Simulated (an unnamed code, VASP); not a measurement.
Na3TlS3: results and run times by method

The system is a crystal of composition Na3TlS3. A relaxation of cell and atoms at the r²SCAN+rVV10 level (7 atoms, 4×6×4 k mesh) needed 2.9 min in the unnamed code, on 4 threads of an Arm Neoverse V1.

Starting cell: 7 atoms, space group Pm, edges of 5.155, 4.517 and 7.222 Å, angles of 90°, 82.2° and 90°, 23.80 Å³ per atom. Relaxation of cell and atoms, run with the unnamed code. Settings: plane waves to 500 eV with PAW; a 4×6×4 k mesh; no spin polarisation. r²SCAN+rVV10 took 2.9 min on 4 threads of an Arm Neoverse V1. Result: relaxed volume 23.62 Å³/atom, no gap.

The cell is the same as at the start above. Single point with forces and stress, run with VASP 6.6.1. Settings: plane waves to 500 eV with PAW (Na_pv, S, Tl_d); a 4×6×4 k mesh; no spin polarisation; PBEsol. Result: no gap, pressure 0.0 GPa.

The r²SCAN+rVV10 run was launched with:
    dft run input.yaml --threads 4 --pin off --max-ram 4608MiB --backend cpu --events-out ev --progress --plain --runs-dir out

Each time is the wall time of a single run on a shared host, where other jobs can slow it. The unnamed code was a development build of December 2026, and later builds may differ in speed. Results belong to these settings; their convergence is not shown here.
